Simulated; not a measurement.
# What HF and r²SCANh cost for C4F10

C4F10 (SMILES FC(F)(F)C(F)(F)C(F)(F)C(F)(F)F) has 14 atoms, and is taken here as neutral and with spin multiplicity 3, which need not be its ground state. A run at the r²SCANh/6-31++G** level (252 basis functions) finished in 5.2 min, on 4 threads of an AMD EPYC 7R13 (Zen 3). Every run below took under ten minutes.

Neighbour distances: C–F 1.32 to 1.34 Å, C–C 1.55 to 1.56 Å. Single point with forces, run with an electronic-structure code. Settings: 6-31++G** (252 functions); unrestricted. HF took 2.5 min on 4 threads of an AMD EPYC 7R13 (Zen 3). Result: energy −1145.47225 hartree.

Another geometry was used too. Neighbour distances: C–F 1.48 to 1.50 Å, C–C 1.74 to 1.75 Å. The geometry need not be a minimum. Single point with forces, computed with an electronic-structure code. Settings: 6-31++G** (252 functions); restricted open-shell. r²SCANh took 5.2 min on 4 threads of an AMD EPYC 7R13 (Zen 3). Result: energy −1149.88293 hartree, dipole 0.11 D.

The r²SCANh run was launched with `dft run in.yaml --threads 4 --pin off --events-out ev --progress --plain --max-ram 66560MiB --backend cpu`.

Times are wall-clock times, each measured once on a host shared with other jobs, which makes it rough. The program was a development build of December 2026, and later builds may differ in speed. Unless noted, its times include a search for a lower state from other starts. Results belong to these settings; their convergence is not shown here.
